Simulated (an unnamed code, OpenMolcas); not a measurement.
The cost of calculations on BSiH4F

BSiH4F (SMILES B[SiH2]F) has 7 atoms, and is taken here as neutral and with spin multiplicity 1. A run at the CCSD(T)/def2-TZVPP level (160 basis functions) finished in 11 s in the unnamed code, on 2 threads of an Intel Xeon Platinum 8488C (Sapphire Rapids).

Neighbour distances: Si–F 1.61 Å, B–Si 2.00 Å, Si–H 1.49 Å, B–H 1.19 to 1.20 Å. Single points, run with the unnamed code. Each run used 2 threads of an Intel Xeon Platinum 8488C (Sapphire Rapids).

Method        Basis                       Energy (hartree)  Correlation energy (hartree)  HOMO–LUMO gap (eV)  Dipole (D)  Wall time  Notes
LDA           def2-TZVPP (160 functions)  −414.53579        –                             3.31                –           0.55 s
revPBE-D4     def2-TZVPP (160 functions)  −416.56860        –                             3.59                –           0.85 s
B97M-V        def2-TZVPP (160 functions)  −416.56530        –                             4.10                –           3.2 s
r²SCAN-D4     def2-TZVPP (160 functions)  −416.57555        –                             4.15                1.35        1.8 s      also forces
CAM-B3LYP-D4  def2-TZVPP (160 functions)  −416.63488        –                             8.36                –           1.2 s
HSE06-D4      def2-TZVPP (160 functions)  −416.39341        –                             5.03                –           1.3 s
PBE0-D4       def2-TZVPP (160 functions)  −416.40673        –                             5.82                –           1.1 s
B2PLYP        def2-TZVPP (160 functions)  −416.46309        –                             –                   –           1.9 s      7 frozen orbitals
MP2           def2-QZVPP (304 functions)  −416.00310        −0.51266                      –                   –           6.5 s      7 frozen orbitals
RPA@PBE       def2-TZVPP (160 functions)  −416.25476        −0.81952                      –                   –           1.8 s      7 frozen orbitals
CCSD(T)       def2-TZVPP (160 functions)  −415.99722        −0.52227                      –                   –           11 s       7 frozen orbitals

With matching settings and hardware, B2PLYP/def2-TZVPP took about 0.60 times as long as B97M-V/def2-TZVPP, RPA@PBE/def2-TZVPP about 0.57 times and CCSD(T)/def2-TZVPP about 3.5 times. A ratio under one can come from fewer iterations or a quieter host. No ratio to B97M-V/def2-TZVPP is drawn for MP2/def2-QZVPP, since the runs differ in settings.

Another geometry was used too. Neighbour distances: Si–F 1.63 Å, B–Si 1.95 Å, Si–H 1.47 Å, B–H 1.17 Å. Single points with forces, run with OpenMolcas 26.06. Hardware for each run: 1 thread of an Arm Neoverse V2.

Method  Basis                    Energy (hartree)  HOMO–LUMO gap (eV)  Dipole (D)
TPSS    6-31G (39 functions)     −416.54254        3.97                2.47
HF      def2-SVP (66 functions)  −415.20195        12.89               2.38
PBE0    def2-SVP (66 functions)  −416.13464        5.89                2.00

The CCSD(T)/def2-TZVPP run was launched with:
    dft run in.yaml --threads 2 --pin off --events-out ev --progress --plain --max-ram 4352MiB

Each time is the wall time of a single run on a shared host, where other jobs can slow it. The times of the unnamed code are those of a development build of December 2026. Unless noted, its times include a search for a lower state from other starts. Results belong to these settings; their convergence is not shown here.
